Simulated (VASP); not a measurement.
WBi2: results and run times by method

The system is a crystal of composition WBi2. A run at the r²SCAN level (3 atoms, 15×15×15 k mesh) took 27 min in VASP, with 1 MPI rank on an AMD EPYC 7R13 (Zen 3).

Cell: 3 atoms, space group Fm-3m, edges of 4.871 Å, angles of 60°, 27.24 Å³ per atom. Single points, run with VASP 6.6.1. Settings: plane waves to 520 eV with PAW (Bi_d, W_sv); no spin polarisation.

Method  k mesh    Gap (eV)  Pressure (GPa)  Wall time  Hardware                                                 Notes
PBE     10×10×10  none      0.0             52 s       1 MPI rank, Intel Xeon Platinum 8481C (Sapphire Rapids)
r²SCAN  15×15×15  none      −1.7            27 min     1 MPI rank, AMD EPYC 7R13 (Zen 3)                        also field gradients

No ratio is drawn from the two times, since the runs differ in hardware and settings. The time of r²SCAN includes a first step with PBE, which took 4.8 min.

Each step of the r²SCAN run was launched with:
    mpirun -np 1 vasp_std > vasp.out

Each time is the wall time of a single run on a shared host, where other jobs can slow it. The results hold for the settings shown, and need not be converged.
